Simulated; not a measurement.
# C3H13ClFNSi at 12 levels of theory: results, times and hardware

C3H13ClFNSi has 20 atoms, and is taken here as neutral and with spin multiplicity 1. A run at the CCSD(T)/def2-TZVPP level (421 basis functions) took 37 s, on one NVIDIA H100 GPU and 4 threads of an AMD EPYC 7R13 (Zen 3).

Neighbour distances include: Si–Cl 2.11 Å, Si–C 1.86 Å, F–H 0.98 Å, N–H 1.01 to 1.02 Å. No bond of normal length joins C3H9ClSi, HF and NH3, which come within 1.58 Å. The geometry need not be a minimum. Single points, computed with an electronic-structure code.

| Method | Basis | Energy (hartree) | Correlation energy (hartree) | HOMO–LUMO gap (eV) | Wall time | Hardware | Notes |
| --- | --- | --- | --- | --- | --- | --- | --- |
| BLYP-D4 | def2-TZVPP (421 functions) | −1026.60944 | – | – | 4.4 s | 1 × NVIDIA H100 + 4 threads, AMD EPYC 7R13 (Zen 3) |  |
| PBE-D4 | def2-TZVPP (421 functions) | −1026.03170 | – | – | 4.6 s | 1 × NVIDIA H100 + 4 threads, AMD EPYC 7R13 (Zen 3) |  |
| B97M-V | def2-TZVPP (421 functions) | −1026.46495 | – | – | 4.9 s | 1 × NVIDIA H100 + 4 threads, AMD EPYC 7R13 (Zen 3) |  |
| r²SCAN-D4 | def2-TZVPP (421 functions) | −1026.49809 | – | – | 5.0 s | 1 × NVIDIA H100 + 4 threads, AMD EPYC 7R13 (Zen 3) |  |
| HF | STO-3G (56 functions) | −1011.81439 | – | – | 0.35 s | 4 threads, AMD EPYC 7R13 (Zen 3) |  |
| B3LYP-D4 | def2-TZVPP (421 functions) | −1026.77592 | – | – | 11 s | 1 × NVIDIA H100 + 4 threads, AMD EPYC 7R13 (Zen 3) |  |
| PBE0-D4 | def2-TZVPP (421 functions) | −1026.12792 | – | 8.90 | 11 s | 1 × NVIDIA H100 + 4 threads, AMD EPYC 7R13 (Zen 3) |  |
| ωB97M-V | def2-TZVPP (421 functions) | −1026.52143 | – | – | 6.5 s | 1 × NVIDIA H100 + 4 threads, AMD EPYC 7R13 (Zen 3) |  |
| PBE-QIDH | def2-TZVPP (421 functions) | −1025.91799 | – | – | 8.0 s | 1 × NVIDIA H100 + 4 threads, AMD EPYC 7R13 (Zen 3) | 15 frozen orbitals |
| MP2 | def2-QZVPP (815 functions) | −1025.25680 | −1.47432 | – | 12 s | 1 × NVIDIA H100 + 4 threads, AMD EPYC 7R13 (Zen 3) | 15 frozen orbitals |
| RPA@PBE | def2-TZVPP (421 functions) | −1025.92808 | −2.25570 | – | 11 s | 1 × NVIDIA H100 + 4 threads, AMD EPYC 7R13 (Zen 3) | 15 frozen orbitals |
| CCSD(T) | def2-TZVPP (421 functions) | −1025.24503 | −1.49708 | – | 37 s | 1 × NVIDIA H100 + 4 threads, AMD EPYC 7R13 (Zen 3) | 15 frozen orbitals |

No ratio to PBE-D4/def2-TZVPP is drawn for the higher levels, because of different settings or a GPU on a shared host.

The CCSD(T)/def2-TZVPP run was launched with `dft run in.yaml --threads 4 --pin off --events-out ev --progress --plain --max-ram 66560MiB --backend cuda --devices 0, --max-vram 37GiB`.

Each time is the wall time of a single run on a host shared with other jobs, which makes it rough. Other jobs may have used the GPU too. The times of the program are those of a development build of December 2026. Unless noted, its times include a search for a lower state from other starts. Results belong to these settings; their convergence is not shown here.
